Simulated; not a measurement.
# C2H8AlClO at 2 levels of theory: results, times and hardware

C2H8AlClO (SMILES CC[OH+][AlH2-][Cl]) has 13 atoms, and is taken here as neutral and with spin multiplicity 1. A run at the r²SCAN-D4/def2-SVP level (118 basis functions) finished in 2.6 s, on 2 threads of an Arm Neoverse V1. Every run below took under ten seconds.

Neighbour distances include: Al–Cl 2.05 Å, Al–O 1.90 Å, C–O 1.43 Å, C–C 1.52 Å. Single points, computed with an electronic-structure code. Each one ran with 2 threads of an Arm Neoverse V1.

| Method | Basis | Energy (hartree) | HOMO–LUMO gap (eV) | Wall time | Notes |
| --- | --- | --- | --- | --- | --- |
| r²SCAN-D4 | def2-SVP (118 functions) | −858.47144 | 6.25 | 2.6 s | no search from other starts |
| HF | STO-3G (41 functions) | −847.02877 | – | 0.20 s |  |

No cost ratio is given, since the runs differ in settings.

The r²SCAN-D4/def2-SVP run was launched with `dft run input.yaml --threads 2 --pin off --max-ram 5220MiB --events-out events.jsonl --progress --plain --runs-dir runs`.

Each time is the wall time of a single run on a shared host, where other jobs can slow it. The times of the program are those of a development build of December 2026. Unless noted, its times include a search for a lower state from other starts. Results belong to these settings; their convergence is not shown here.
